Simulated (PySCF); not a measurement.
# GdH2O at 5 levels of theory: results, times and hardware

GdH2O has 4 atoms, and is taken here with a charge of +3 and with spin multiplicity 1. A run at the B3LYP level (57 basis functions) took 1.1 s in PySCF, on 2 threads of an Intel Xeon 6975P-C (Granite Rapids), building on an earlier run. Every run below took under ten seconds.

Neighbour distances: Gd–O 2.20 Å, O–H 1.00 Å. Single points with forces, computed with PySCF 2.14.0. Settings: Gd lcecp-1-SVP with ECP53, O def2-SVP, H def2-SVP (57 functions); density fitting; 7 f electrons in the core, outside the multiplicity; started from an earlier run.

| Method | Energy (hartree) | HOMO–LUMO gap (eV) | Wall time | Hardware |
| --- | --- | --- | --- | --- |
| BP86 | −110.98276 | 4.93 | 1.3 s | 2 threads, Intel Xeon 6975P-C (Granite Rapids) |
| PBE | −110.85676 | 4.76 | 1.5 s | 2 threads, Arm Neoverse V2 |
| r²SCAN | −110.91431 | 5.74 | 1.7 s | 2 threads, Intel Xeon 6975P-C (Granite Rapids) |
| B3LYP | −110.94482 | 6.77 | 1.1 s | 2 threads, Intel Xeon 6975P-C (Granite Rapids) |
| TPSSh | −110.93555 | 6.08 | 1.5 s | 2 threads, Intel Xeon 6975P-C (Granite Rapids) |

No ratio to PBE is drawn for r²SCAN, B3LYP or TPSSh, since the runs differ in hardware.

The B3LYP run was launched with `OMP_NUM_THREADS=2 python run.py`.

Times are wall-clock times, each measured once on a host shared with other jobs, which makes it rough. The results hold for the settings shown, and need not be converged.
